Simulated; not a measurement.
# How long does r²SCAN take for Ti3Co?

The system is a crystal of composition Ti3Co. A run at the r²SCAN level (4 atoms, 12×12×12 k mesh) finished in 27 s, on 1 thread of an Arm Neoverse V1.

Cell: 4 atoms, space group Fm-3m, edges of 4.381 Å, angles of 60°, 14.86 Å³ per atom. Single points with forces and stress, computed with an electronic-structure code. Settings: a 12×12×12 k mesh; no spin polarisation.
- PBE (plane waves to 420 eV with PAW; also fields on a grid): 9.1 s on 1 thread of an Intel Xeon Platinum 8488C (Sapphire Rapids); no gap, pressure −1.4 GPa
- r²SCAN (plane waves to 500 eV with PAW): 27 s on 1 thread of an Arm Neoverse V1; no gap, pressure −3.7 GPa

No cost ratio is given, since the runs differ in hardware and settings.

The r²SCAN run was launched with `dft run input.yaml --threads 1 --pin off --max-ram 2560MiB --backend cpu --events-out ev --progress --plain --runs-dir out`.

Times are wall-clock times, each measured once on a shared host, where other jobs can slow it. The program was a development build of December 2026, and later builds may differ in speed. Results belong to these settings; their convergence is not shown here.
